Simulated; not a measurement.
# How long does CCSD(T) take for C2H7BO2?

C2H7BO2 (SMILES CB(O)CO) has 12 atoms, and is taken here as neutral and with spin multiplicity 1. A run at the CCSD(T)/def2-TZVPP level (253 basis functions) needed 2.5 min, on 4 threads of an Arm Neoverse V1. Every run below took under five minutes.

Neighbour distances include: C–O 1.42 Å, B–O 1.36 Å, B–C 1.57 to 1.58 Å, O–H 0.96 Å. Single points, run with an electronic-structure code. Hardware for each run: 4 threads of an Arm Neoverse V1.

| Method | Basis | Energy (hartree) | Correlation energy (hartree) | HOMO–LUMO gap (eV) | Dipole (D) | Wall time | Notes |
| --- | --- | --- | --- | --- | --- | --- | --- |
| PBE-D4 | def2-TZVPP (253 functions) | −255.57533 | – | 5.14 | 2.68 | 2.1 s | also forces |
| r²SCAN-D4 | def2-TZVPP (253 functions) | −255.74422 | – | 5.87 | 2.74 | 4.1 s | also forces |
| B3LYP-D4 | def2-TZVPP (253 functions) | −255.90816 | – | 7.28 | 2.77 | 3.8 s | also forces |
| PBE0-D4 | def2-TZVPP (253 functions) | −255.59539 | – | 7.79 | – | 2.4 s |  |
| ωB97X-V | def2-TZVPP (253 functions) | −255.80520 | – | 12.14 | – | 6.5 s |  |
| B2PLYP | def2-TZVPP (253 functions) | −255.68512 | – | – | – | 4.5 s | 5 frozen orbitals |
| MP2 | def2-QZVPP (495 functions) | −255.39375 | −0.99774 | – | – | 22 s | 5 frozen orbitals |
| CCSD(T) | def2-TZVPP (253 functions) | −255.38513 | −1.00124 | – | – | 2.5 min | 5 frozen orbitals |

On like hardware and at like settings, r²SCAN-D4/def2-TZVPP took about 1.9 times as long as PBE-D4/def2-TZVPP, and B3LYP-D4/def2-TZVPP about 1.8 times. No ratio to PBE-D4/def2-TZVPP is drawn for the other higher levels, since the runs differ in settings.

The CCSD(T)/def2-TZVPP run was launched with `dft run in.yaml --threads 4 --pin off --events-out ev --progress --plain --max-ram 10444MiB`.

Each time is the wall time of a single run on a shared host, where other jobs can slow it. The program was a development build of December 2026, and later builds may differ in speed. Unless noted, its times include a search for a lower state from other starts. Results belong to these settings; their convergence is not shown here.
